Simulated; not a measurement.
How long does PBE0 take for C9H24AsIn?

C9H24AsIn has 35 atoms, and is taken here with a charge of −1 and with spin multiplicity 2. A run at the PBE0-D4/def2-SVP level (304 basis functions) needed 3.2 min, on 4 threads of an AMD EPYC 7R43 (Zen 3). Every run below took under five minutes.

Neighbour distances include: In–As 2.87 Å, In–C 2.21 Å, C–As 1.95 Å, C–C 1.53 Å. Single points, run with an electronic-structure code. Settings: def2-SVP (304 functions); unrestricted; no search from other starts; core potential. Each run used 4 threads of an AMD EPYC 7R43 (Zen 3).

Method   Energy (hartree)  Wall time  Notes
PBE-D4   −2781.96972       32 s       started from an earlier run
PBE0-D4  −2782.10922       3.2 min

No ratio is drawn from the two times, since the runs differ in settings. The highest filled level lies above zero in at least one run, where the extra charge is then held only by the finite basis.

The PBE0-D4 run was launched with:
    dft run in.yaml --threads 4 --pin off --events-out ev --progress --plain --max-ram 6963MiB

Each time is the wall time of a single run on a shared host, where other jobs can slow it. The program was a development build of December 2026, and later builds may differ in speed. Results belong to these settings; their convergence is not shown here.
